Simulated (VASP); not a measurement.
# How long does r²SCAN take for YAg2In?

The system is a disordered cell of composition YAg2In. A run at the r²SCAN level (4 atoms, 5×4×5 shifted k mesh) needed 4.2 min in VASP, with 1 MPI rank on an Intel Xeon Platinum 8375C (Ice Lake). Every run below took under five minutes.

Cell: 4 atoms, edges of 4.793, 4.280 and 4.400 Å, angles of 97.4°, 89.9° and 90.6°, 22.38 Å³ per atom. Single point with forces and stress, computed with VASP 6.6.1. Settings: plane waves to 400 eV with PAW (Ag, In_d, Y_sv); a 3×4×3 k mesh; no spin polarisation. PBE took 19 s with 1 MPI rank on an Intel Xeon Platinum 8488C (Sapphire Rapids). Result: no gap, pressure 5.0 GPa, largest force 1.088 eV/Å.

The forces show that the atoms are well away from equilibrium.

Another structure of this composition: 4 atoms, edges of 4.093, 5.593 and 3.932 Å, angles of 89.6°, 102.1° and 72.8°, 20.95 Å³ per atom. Single point with forces and stress, run with VASP 6.6.1. Settings: plane waves to 440 eV with PAW (Ag, In_d, Y_sv); a 5×4×5 shifted k mesh; no spin polarisation. r²SCAN took 4.2 min with 1 MPI rank on an Intel Xeon Platinum 8375C (Ice Lake). Result: no gap, pressure 22.2 GPa, largest force 1.981 eV/Å.

The forces show that the atoms are well away from equilibrium. The time of r²SCAN includes a first step with PBE, which took 69 s.

Each step of the r²SCAN run was launched with `mpirun -np 1 vasp_std > vasp.out`.

Times are wall-clock times, each measured once on a host shared with other jobs, which makes it rough. The 3×4×3 mesh is coarse, and a denser one would cost more. The results hold for the settings shown, and need not be converged.
